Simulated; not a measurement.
# The cost of calculations on C2H3S2

C2H3S2 has 7 atoms, and is taken here with a charge of +1 and with spin multiplicity 1. A run at the CCSD(T)/def2-TZVPP level (188 basis functions) finished in 41 s, on 2 threads of an Arm Neoverse V2. Every run below took under a minute.

Neighbour distances: C–S 1.68 to 1.84 Å, C–C 1.29 Å, S–H 1.37 Å, C–H 1.08 Å. Single points, run with an electronic-structure code. Settings: def2-TZVPP (188 functions). Each one ran with 2 threads of an Arm Neoverse V2.

| Method | Energy (hartree) | Correlation energy (hartree) | HOMO–LUMO gap (eV) | Wall time | Notes |
| --- | --- | --- | --- | --- | --- |
| PBE-D4 | −873.61099 | – | – | 1.8 s |  |
| r²SCAN-D4 | −873.93850 | – | – | 3.9 s |  |
| B3LYP-D4 | −874.08058 | – | – | 2.5 s |  |
| PBE0-D4 | −873.67101 | – | 3.82 | 2.6 s |  |
| ωB97M-V | −873.95818 | – | – | 8.5 s |  |
| CCSD(T) | −872.91494 | −0.72705 | – | 41 s | 12 frozen orbitals |

With matching settings and hardware, r²SCAN-D4 took about 2.2 times as long as PBE-D4, ωB97M-V about 4.9 times and CCSD(T) about 23 times.

The CCSD(T) run was launched with `dft run in.yaml --threads 2 --pin off --events-out ev --progress --plain --max-ram 4352MiB`.

Times are wall-clock times, each measured once on a host shared with other jobs, which makes it rough. The program was a development build of December 2026, and later builds may differ in speed. Unless noted, its times include a search for a lower state from other starts. The results hold for the settings shown, and need not be converged.
